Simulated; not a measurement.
# Timings for La2Rh2Cd: PBE and r²SCAN

The system is a crystal of composition La2Rh2Cd. A run at the r²SCAN level (10 atoms, 6×6×10 k mesh) finished in 84 s, on 2 threads of an Intel Xeon Platinum 8581C (Emerald Rapids).

Cell: 10 atoms, space group P4/mbm, edges of 7.766, 7.766 and 3.875 Å, angles of 90°, 23.37 Å³ per atom. Single points with forces and stress, computed with an electronic-structure code. Settings: no spin polarisation.
- PBE (plane waves to 420 eV with PAW; 2×2×4 mesh): 8.9 s on 1 thread of an Intel Xeon 6975P-C (Granite Rapids); no gap, pressure 1.5 GPa, largest force 0.068 eV/Å
- r²SCAN (plane waves to 500 eV with PAW; 6×6×10 mesh; also Bader charges and fields on a grid): 84 s on 2 threads of an Intel Xeon Platinum 8581C (Emerald Rapids); no gap, pressure −0.1 GPa, largest force 0.014 eV/Å

No cost ratio is given, since the runs differ in hardware and settings.

The r²SCAN run was launched with `dft run input.yaml --threads 2 --pin off --max-ram 4096MiB --backend cpu --events-out ev --progress --plain --runs-dir out`.

Each time is the wall time of a single run on a shared host, where other jobs can slow it. The program was a development build of December 2026, and later builds may differ in speed. The results hold for the settings shown, and need not be converged.
